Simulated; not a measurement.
# MgGa47As47: results and run times by method

The system is a supercell of composition MgGa47As47. A run at the HSE06 level (95 atoms, 1×1×1 shifted k mesh) needed 2.8 min, on one NVIDIA GB300 GPU and 8 threads of an Arm Neoverse V2.

Cell: 95 atoms, edges of 11.967, 13.818 and 13.141 Å, angles of 90°, 22.87 Å³ per atom. Single point with forces, populations and analysis of states, run with an electronic-structure code. Settings: plane waves to 420 eV with PAW; a 1×1×1 shifted k mesh; no spin polarisation; symmetry off. HSE06 took 2.8 min on one NVIDIA GB300 GPU and 8 threads of an Arm Neoverse V2. Result: largest force 0.090 eV/Å.

At one k point in this cell, the results of HSE06 may be off.

Starting cell: 95 atoms, edges of 11.967, 13.818 and 13.141 Å, angles of 90°, 22.87 Å³ per atom. Its atoms' positions may differ from those above. Relaxation of the atoms, run with an electronic-structure code. Further output: populations. Settings: plane waves to 420 eV with PAW; a 1×1×1 shifted k mesh; no spin polarisation; symmetry off. PBEsol took 22 s on one NVIDIA GB300 GPU and 8 threads of an Arm Neoverse V2. Result: gap 0.83 eV.

The HSE06 run was launched with `dft run in.yaml --threads 8 --pin off --max-ram 118750MiB --runs-dir r --events-out ev --progress --plain --backend cuda --devices 0,`.

Each time is the wall time of a single run on a host shared with other jobs, which makes it rough. Other jobs may have used the GPU too. The times of the program are those of a development build of December 2026. Gaps lie between the cell's highest filled and lowest empty level on the k mesh. Results belong to these settings; their convergence is not shown here.
